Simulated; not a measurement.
# C4H6BBrO2: results and run times by method

C4H6BBrO2 (SMILES CC1=C(Br)O[BH2-][O+]=C1) has 14 atoms, and is taken here as neutral and with spin multiplicity 1. A run at the r²SCAN-D4/def2-SVP level (160 basis functions) finished in 2.6 s, on 4 threads of an Arm Neoverse V1. Every run below took under ten seconds.

Neighbour distances include: C–Br 1.91 Å, C–O 1.25 to 1.26 Å, B–O 1.53 to 1.56 Å, C–C 1.39 to 1.50 Å. Single points, computed with an electronic-structure code. Each one ran with 4 threads of an Arm Neoverse V1.
- r²SCAN-D4 (def2-SVP, 160 functions; no search from other starts): 2.6 s; energy −2904.77458 hartree
- HF (STO-3G, 59 functions): 0.30 s; energy −2869.88511 hartree

No ratio is drawn from the two times, since the runs differ in settings.

The r²SCAN-D4/def2-SVP run was launched with `dft run input.yaml --threads 4 --pin off --max-ram 7830MiB --events-out events.jsonl --progress --plain --runs-dir runs`.

Each time is the wall time of a single run on a shared host, where other jobs can slow it. The program was a development build of December 2026, and later builds may differ in speed. Unless noted, its times include a search for a lower state from other starts. Results belong to these settings; their convergence is not shown here.
